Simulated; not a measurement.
# Timings for CH2BSe: PBE, CCSD(T) and more

CH2BSe has 5 atoms, and is taken here with a charge of +1 and with spin multiplicity 1. A run at the CCSD(T)/def2-TZVPP level (138 basis functions) took 15 s, on 2 threads of an Intel Xeon Platinum 8488C (Sapphire Rapids).

Neighbour distances: B–Se 1.83 Å, B–C 1.38 Å, Se–H 1.48 Å, C–H 1.08 Å. Single points, computed with an electronic-structure code. Settings: def2-TZVPP (138 functions). Each one ran with 2 threads of an Intel Xeon Platinum 8488C (Sapphire Rapids).

| Method | Energy (hartree) | Correlation energy (hartree) | HOMO–LUMO gap (eV) | Wall time | Notes |
| --- | --- | --- | --- | --- | --- |
| PBE-D4 | −2464.84669 | – | – | 1.1 s |  |
| r²SCAN-D4 | −2465.23944 | – | – | 2.1 s |  |
| B3LYP-D4 | −2465.34179 | – | – | 1.6 s |  |
| PBE0-D4 | −2464.92133 | – | 2.38 | 1.6 s |  |
| ωB97M-V | −2465.12492 | – | – | 9.0 s |  |
| CCSD(T) | −2463.70397 | −0.53179 | – | 15 s | 11 frozen orbitals |

At the same numerical settings on the same kind of machine, r²SCAN-D4 took about 1.8 times as long as PBE-D4, ωB97M-V about 7.8 times and CCSD(T) about 13 times.

The CCSD(T) run was launched with `dft run in.yaml --threads 2 --pin off --events-out ev --progress --plain --max-ram 4352MiB`.

Times are wall-clock times, each measured once on a shared host, where other jobs can slow it. The program was a development build of December 2026, and later builds may differ in speed. Unless noted, its times include a search for a lower state from other starts. The results hold for the settings shown, and need not be converged.
